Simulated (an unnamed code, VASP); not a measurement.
# CaPtCl6: results and run times by method

The system is a crystal of composition CaPtCl6. A relaxation of cell and atoms at the r²SCAN+rVV10 level (8 atoms, 6×6×2 k mesh) needed 4.2 min in the unnamed code, on 4 threads of an Arm Neoverse V1.

Starting cell: 8 atoms, space group Cm, edges of 4.739, 4.739 and 10.049 Å, angles of 92.3°, 92.3° and 98.4°, 27.85 Å³ per atom. Relaxation of cell and atoms, computed with the unnamed code. Settings: plane waves to 500 eV with PAW; a 6×6×2 k mesh; no spin polarisation. r²SCAN+rVV10 took 4.2 min on 4 threads of an Arm Neoverse V1. Result: relaxed volume 27.72 Å³/atom, no gap.

The cell is the same as at the start above. Single point with forces, stress and fields on a grid, run with VASP 6.6.1. Settings: plane waves to 500 eV with PAW (Ca_sv, Cl, Pt); a 4×4×2 k mesh; no spin polarisation; PBEsol. Result: no gap, pressure 0.0 GPa, largest force 0.028 eV/Å.

The r²SCAN+rVV10 run was launched with `dft run input.yaml --threads 4 --pin off --max-ram 4608MiB --backend cpu --events-out ev --progress --plain --runs-dir out`.

Each time is the wall time of a single run on a shared host, where other jobs can slow it. The unnamed code was a development build of December 2026, and later builds may differ in speed. Results belong to these settings; their convergence is not shown here.
